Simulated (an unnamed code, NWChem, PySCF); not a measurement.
# Timings for CH6NSi

CH6NSi (SMILES NC[SiH2]) has 9 atoms, and is taken here as neutral and with spin multiplicity 2.

Neighbour distances include: Si–C 1.90 Å, C–N 1.46 Å, Si–H 1.46 Å, N–H 1.01 to 1.02 Å. Single points with forces, computed with NWChem 7.3.0. Settings: unrestricted. Hardware for each run: 1 thread of an AMD EPYC 7R43 (Zen 3).
- HF (def2-SVP, 76 functions): 24 s; energy −384.52234 hartree, dipole 1.70 D
- PBE0 (def2-SVP, 76 functions): 74 s; energy −385.48981 hartree, dipole 1.77 D
- TPSSh (6-31G*, 58 functions): 83 s; energy −385.88950 hartree, dipole 1.88 D

No ratio to HF/def2-SVP is drawn for PBE0/def2-SVP or TPSSh/6-31G*, since the runs differ in settings.

Another geometry was used too. Neighbour distances include: Si–C 1.92 Å, C–N 1.46 Å, Si–H 1.46 Å, N–H 1.01 Å. Single point, computed with the unnamed code. Settings: def2-SVP (76 functions); unrestricted; no search from other starts; r²SCAN-D4. Result: energy −385.64231 hartree.

Neighbour distances include: Si–C 1.90 Å, C–N 1.46 Å, Si–H 1.46 Å, N–H 1.01 to 1.02 Å. The geometry need not be a minimum. Single point, run with PySCF 2.14.0. Settings: BFD-VTZ (165 functions); unrestricted; core potential; MP2. Result: energy −22.97651 hartree, correlation energy −0.50213 hartree.

The MP2/BFD-VTZ run was launched with `OMP_NUM_THREADS=1 python run.py`.

Each time is the wall time of a single run on a shared host, where other jobs can slow it. The results hold for the settings shown, and need not be converged.
